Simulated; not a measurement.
# Timings for C2H5NSeSi: PBE, CCSD(T) and more

C2H5NSeSi (SMILES C[SiH2][Se]C#N) has 10 atoms, and is taken here as neutral and with spin multiplicity 1. A run at the CCSD(T)/def2-TZVPP level (253 basis functions) took 2.8 min, on 4 threads of an Arm Neoverse V2. Every run below took under five minutes.

Neighbour distances include: Si–Se 2.32 Å, C–Se 1.83 Å, Si–C 1.86 Å, C–N 1.15 Å. Single points, computed with an electronic-structure code. Hardware for each run: 4 threads of an Arm Neoverse V2.

| Method | Basis | Energy (hartree) | Correlation energy (hartree) | HOMO–LUMO gap (eV) | Dipole (D) | Wall time | Notes |
| --- | --- | --- | --- | --- | --- | --- | --- |
| PBE-D4 | def2-TZVPP (253 functions) | −2824.41872 | – | 4.85 | 4.00 | 2.3 s | also forces |
| r²SCAN-D4 | def2-TZVPP (253 functions) | −2824.97659 | – | 5.37 | 4.10 | 4.2 s | also forces |
| B3LYP-D4 | def2-TZVPP (253 functions) | −2825.16559 | – | 6.43 | 4.12 | 4.5 s | also forces |
| PBE0-D4 | def2-TZVPP (253 functions) | −2824.52953 | – | 6.89 | – | 3.0 s |  |
| ωB97X-V | def2-TZVPP (253 functions) | −2824.78262 | – | 11.22 | – | 7.5 s |  |
| B2PLYP | def2-TZVPP (253 functions) | −2824.48239 | – | – | – | 5.5 s | 17 frozen orbitals |
| MP2 | def2-QZVPP (480 functions) | −2823.26964 | −1.25475 | – | – | 21 s | 17 frozen orbitals |
| CCSD(T) | def2-TZVPP (253 functions) | −2822.93556 | −0.98243 | – | – | 2.8 min | 17 frozen orbitals |

On like hardware and at like settings, r²SCAN-D4/def2-TZVPP took about 1.8 times as long as PBE-D4/def2-TZVPP, and B3LYP-D4/def2-TZVPP about 1.9 times. No ratio to PBE-D4/def2-TZVPP is drawn for the other higher levels, since the runs differ in settings.

The CCSD(T)/def2-TZVPP run was launched with `dft run in.yaml --threads 4 --pin off --events-out ev --progress --plain --max-ram 10444MiB`.

Each time is the wall time of a single run on a host shared with other jobs, which makes it rough. The program was a development build of December 2026, and later builds may differ in speed. Unless noted, its times include a search for a lower state from other starts. The results hold for the settings shown, and need not be converged.
